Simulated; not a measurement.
# Timings for MgSi53: PBE, HSE06 and more

The system is a supercell of composition MgSi53 with a charge of +2 per cell. A run at the HSE06 level (54 atoms, 1×1×1 shifted k mesh) needed 47 s, on 8 threads of an Intel Xeon Platinum 8559C (Emerald Rapids), building on an earlier run.

Cell: 54 atoms, edges of 11.603 Å, angles of 60°, 20.46 Å³ per atom. Single points with forces, run with an electronic-structure code. Settings: no spin polarisation. Each one ran with 8 threads of an Intel Xeon Platinum 8559C (Emerald Rapids).

| Method | Basis | k mesh | Gap (eV) | Largest force (eV/Å) | Wall time | Notes |
| --- | --- | --- | --- | --- | --- | --- |
| PBE | PAW (an earlier set), 420 eV | 2×2×2 shifted | 0.24 | 0.029 | 9.8 s | started from an earlier run; also populations and analysis of states |
| r²SCAN | PAW (an earlier set), 500 eV | 2×2×2 shifted | 0.23 | 0.056 | 17 s |  |
| HSE06 | PAW (an earlier set), 420 eV | 1×1×1 shifted | – | 1.151 | 47 s | started from an earlier run; also populations and analysis of states |

No ratio to PBE is drawn for r²SCAN or HSE06, since the runs differ in settings. At one k point in this cell, the results of HSE06 may be off.

The HSE06 run was launched with `dft run input.yaml --threads 8 --pin off --max-ram 18841MiB --backend cpu --events-out ev --progress --plain --runs-dir out`.

Each time is the wall time of a single run on a host shared with other jobs, which makes it rough. The times of the program are those of a development build of December 2026. Gaps lie between the cell's highest filled and lowest empty level on the k mesh. Results belong to these settings; their convergence is not shown here.
